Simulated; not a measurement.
# AlGeHOCl: results and run times by method

AlGeHOCl (SMILES [AlH][Cl].[O][Ge]) has 5 atoms, and is taken here as neutral and with spin multiplicity 2. A run at the r²SCAN-D4/def2-SVP level (87 basis functions) took 4.2 s, on 1 thread of an Intel Xeon at 2.7 GHz. Every run below took under ten seconds.

Neighbour distances: Ge–O 1.58 Å, Al–Cl 2.04 Å, Al–H 1.59 Å. No bond of normal length joins AlHCl and GeO, which come within 3.14 Å. Single points, run with an electronic-structure code. Settings: unrestricted. Each run used 1 thread of an Intel Xeon at 2.7 GHz.
- r²SCAN-D4 (def2-SVP, 87 functions; no search from other starts): 4.2 s; energy −2854.82574 hartree
- HF (STO-3G, 42 functions): 7.8 s; energy −2819.76041 hartree

No ratio is drawn from the two times, since the runs differ in settings. ⟨S²⟩ of the unrestricted determinant reaches 1.29, against 0.75 for a pure spin state.

The r²SCAN-D4/def2-SVP run was launched with `dft run input.yaml --threads 1 --pin off --max-ram 2610MiB --events-out events.jsonl --progress --plain --runs-dir runs`.

Times are wall-clock times, each measured once on a shared host, where other jobs can slow it. The times of the program are those of a development build of December 2026. Unless noted, its times include a search for a lower state from other starts. Results belong to these settings; their convergence is not shown here.
